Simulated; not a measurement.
# The cost of calculations on C2H3Al2

C2H3Al2 (SMILES [CH]=[C]1[AlH][AlH]1) has 7 atoms, and is taken here as neutral and with spin multiplicity 2. A run at the r²SCAN-D4/def2-SVP level (79 basis functions) took 4.5 s, on 1 thread of an Intel Xeon Platinum 8259CL (Cascade Lake). Every run below took under ten seconds.

Neighbour distances include: Al–Al 2.52 Å, Al–C 2.23 Å, C–C 1.23 Å, Al–H 1.66 Å. Single points, computed with an electronic-structure code. Settings: unrestricted. Each one ran with 1 thread of an Intel Xeon Platinum 8259CL (Cascade Lake).
- r²SCAN-D4 (def2-SVP, 79 functions; no search from other starts): 4.5 s; energy −562.38916 hartree
- HF (STO-3G, 31 functions): 0.71 s; energy −554.28530 hartree

No cost ratio is given, since the runs differ in settings. ⟨S²⟩ of the unrestricted determinant reaches 1.12, against 0.75 for a pure spin state.

The r²SCAN-D4/def2-SVP run was launched with `dft run input.yaml --threads 1 --pin off --max-ram 2610MiB --events-out events.jsonl --progress --plain --runs-dir runs`.

Times are wall-clock times, each measured once on a host shared with other jobs, which makes it rough. The times of the program are those of a development build of December 2026. Unless noted, its times include a search for a lower state from other starts. Results belong to these settings; their convergence is not shown here.
